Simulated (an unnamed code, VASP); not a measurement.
# The cost of calculations on GdSi

The system is a crystal of composition GdSi. A relaxation at fixed volume at the r²SCAN level (8 atoms, 4×8×6 k mesh) took 2.5 min in the unnamed code, on 4 threads of an Intel Xeon 6975P-C (Granite Rapids).

Starting cell: 8 atoms, space group Pnma, edges of 7.977, 3.891 and 5.756 Å, angles of 90°, 22.33 Å³ per atom. Relaxation at fixed volume, run with the unnamed code. Further output: populations. Settings: plane waves to 500 eV with PAW; a 4×8×6 k mesh; spin-polarised. r²SCAN took 2.5 min on 4 threads of an Intel Xeon 6975P-C (Granite Rapids). Result: no gap, net moment 30.45 μB.

Another cell: 8 atoms, space group Pnma, edges of 8.056, 3.907 and 5.804 Å, angles of 90°, 22.83 Å³ per atom. Single point with forces, stress and populations, run with VASP 6.6.1. Settings: plane waves to 600 eV with PAW (Gd, Si); a 4×6×4 k mesh; spin-polarised; revPBE+U (U = 6 eV on Gd). Result: no gap, pressure 0.2 GPa, largest force 0.022 eV/Å.

The r²SCAN run was launched with `dft run input.yaml --threads 4 --pin off --max-ram 8192MiB --backend cpu --events-out ev --progress --plain --runs-dir out`.

Times are wall-clock times, each measured once on a shared host, where other jobs can slow it. The unnamed code was a development build of December 2026, and later builds may differ in speed. With spin, its times can include a search for a lower state. The results hold for the settings shown, and need not be converged.
